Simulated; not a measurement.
# What PBEsol and HSE06 cost for Li32OF31

The system is a supercell of composition Li32OF31. A relaxation of the atoms at the HSE06 level (64 atoms, 1×1×1 shifted k mesh) took 20 s, on one NVIDIA GB200 GPU and 8 threads of an Arm Neoverse V2. Every run below took under a minute.

Starting cell: 64 atoms, edges of 8.015 Å, angles of 90°, 8.05 Å³ per atom. Relaxation of the atoms, computed with an electronic-structure code. Further output: populations and analysis of states. Settings: plane waves to 420 eV with PAW; a 1×1×1 shifted k mesh; spin-polarised; symmetry off. HSE06 took 20 s on one NVIDIA GB200 GPU and 8 threads of an Arm Neoverse V2. Result: gap 3.72 eV, net moment 1.00 μB.

Starting cell: 64 atoms, edges of 8.015 Å, angles of 90°, 8.05 Å³ per atom. Its atoms' positions may differ from those above. Relaxation of the atoms, run with an electronic-structure code. Further output: populations. Settings: plane waves to 420 eV with PAW; a 1×1×1 shifted k mesh; spin-polarised; symmetry off. PBEsol took 6.9 s on one NVIDIA GB200 GPU and 8 threads of an Arm Neoverse V2. Result: gap 0.60 eV, net moment 1.00 μB.

The HSE06 run was launched with `dft run in.yaml --threads 8 --pin off --max-ram 118750MiB --runs-dir r --events-out ev --progress --plain --backend cuda --devices 0, --max-vram 170GiB`.

Times are wall-clock times, each measured once on a shared host, where other jobs can slow it. Other jobs may have used the GPU too. The times of the program are those of a development build of December 2026. With spin, its times can include a search for a lower state. Gaps lie between the cell's highest filled and lowest empty level on the k mesh. The 1×1×1 mesh is coarse, and a denser one would cost more. Some runs may not have reached the lowest state. Results belong to these settings; their convergence is not shown here.
